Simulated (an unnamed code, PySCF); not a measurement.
What PBE and CCSD(T) cost for AlH3S2O

AlH3S2O (SMILES [OH][Al]([SH])[SH]) has 7 atoms, and is taken here as neutral and with spin multiplicity 1. A run at the CCSD(T)/def2-QZVPP level (357 basis functions) took 6.5 s in the unnamed code, on one NVIDIA H100 GPU and 2 threads of an AMD EPYC 7R13 (Zen 3).

Neighbour distances: Al–S 2.17 to 2.18 Å, Al–O 1.69 Å, S–H 1.34 to 1.35 Å, O–H 0.96 Å. Single points, run with the unnamed code.

Method     Basis                       Energy (hartree)  Correlation energy (hartree)  HOMO–LUMO gap (eV)  Dipole (D)  Wall time  Hardware                                            Notes
PBE-D4     def2-TZVPP (199 functions)  −1115.51094       –                             5.08                0.87        3.3 s      2 threads, AMD EPYC 7R13 (Zen 3)                    also forces
r²SCAN-D4  def2-TZVPP (199 functions)  −1115.95383       –                             5.84                0.91        4.7 s      2 threads, AMD EPYC 7R13 (Zen 3)                    also forces
B3LYP-D4   def2-TZVPP (199 functions)  −1116.13558       –                             6.57                0.90        6.0 s      2 threads, AMD EPYC 7R13 (Zen 3)                    also forces
PBE0-D4    def2-TZVPP (199 functions)  −1115.59913       –                             7.13                –           4.0 s      2 threads, AMD EPYC 7R13 (Zen 3)
ωB97M-V    def2-TZVPP (199 functions)  −1115.98539       –                             10.88               0.93        12 s       2 threads, AMD EPYC 7R13 (Zen 3)                    also forces
B2PLYP     def2-TZVPP (199 functions)  −1115.65112       –                             –                   –           6.5 s      2 threads, AMD EPYC 7R13 (Zen 3)                    16 frozen orbitals
CCSD(T)    def2-TZVPP (199 functions)  −1114.56062       −0.73899                      –                   –           2.3 s      1 × NVIDIA H100 + 2 threads, AMD EPYC 7R13 (Zen 3)  16 frozen orbitals
CCSD(T)    def2-QZVPP (357 functions)  −1114.64966       −0.79486                      –                   –           6.5 s      1 × NVIDIA H100 + 2 threads, AMD EPYC 7R13 (Zen 3)  16 frozen orbitals

No ratio to PBE-D4/def2-TZVPP is drawn for the higher levels, because of different hardware or settings or possibly different loads on the hosts.

Another geometry was used too. Neighbour distances: Al–S 2.17 to 2.18 Å, Al–O 1.68 Å, S–H 1.34 Å, O–H 0.95 Å. Single points, run with PySCF 2.14.0. Hardware for each run: 1 thread of an Intel Xeon Platinum 8488C (Sapphire Rapids).

Method   Basis                    Energy (hartree)  Correlation energy (hartree)  HOMO–LUMO gap (eV)  Dipole (D)  Notes
BP86     pcseg-1 (83 functions)   −1116.04143       –                             5.10                1.45        also forces
HF       def2-SVP (83 functions)  −1113.35695       –                             12.92               1.60        also forces
PBE0     def2-SVP (83 functions)  −1115.12900       –                             7.19                1.46        also forces
CCSD(T)  def2-SVP (83 functions)  −1113.91757       −0.56062                      –                   –           16 frozen orbitals

The CCSD(T)/def2-QZVPP run was launched with:
    dft run in.yaml --threads 2 --pin off --events-out ev --progress --plain --max-ram 20480MiB --backend cuda --devices 0, --max-vram 18GiB

Each time is the wall time of a single run on a host shared with other jobs, which makes it rough. Other jobs may have used the GPU too. The unnamed code was a development build of December 2026, and later builds may differ in speed. Unless noted, its times include a search for a lower state from other starts. The results hold for the settings shown, and need not be converged.
